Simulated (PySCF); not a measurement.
# The cost of calculations on CH9AsBN

CH9AsBN has 13 atoms, and is taken here as neutral and with spin multiplicity 1. An NMR calculation at the B3LYP/pcSseg-2 level (297 basis functions) needed 59 s in PySCF, on 1 thread of an Intel Xeon Platinum 8175M (Skylake). Every run below took under five minutes.

Neighbour distances include: B–N 1.39 Å, B–C 1.57 Å, As–H 1.52 to 1.53 Å, N–H 1.01 Å. No bond of normal length joins CH6BN and AsH3, which come within 2.89 Å. NMR calculations, run with PySCF 2.14.0 (with in-house routines). Settings: pcSseg-2 (297 functions); density fitting.
- LDA: 89 s on 1 thread of an Intel Xeon Platinum 8175M (Skylake); mean C shielding 172.7 ppm, mean H shielding 28.27 ppm, HOMO–LUMO gap 6.08 eV
- PBE: 1.8 min on 1 thread of an Intel Xeon Platinum 8175M (Skylake); mean C shielding 171.8 ppm, mean H shielding 28.76 ppm, HOMO–LUMO gap 6.15 eV
- B3LYP: 59 s on 1 thread of an Intel Xeon Platinum 8175M (Skylake); mean C shielding 171.9 ppm, mean H shielding 29.03 ppm, HOMO–LUMO gap 7.54 eV
- PBE0: 49 s on 1 thread of an Intel Xeon Platinum 8488C (Sapphire Rapids); mean C shielding 176.8 ppm, mean H shielding 28.85 ppm, HOMO–LUMO gap 8.02 eV

With matching settings and hardware, B3LYP took about 0.56 times as long as PBE. A ratio under one can come from fewer iterations or a quieter host. No ratio to PBE is drawn for PBE0, since the runs differ in hardware.

Times are wall-clock times, each measured once on a shared host, where other jobs can slow it. Results belong to these settings; their convergence is not shown here.
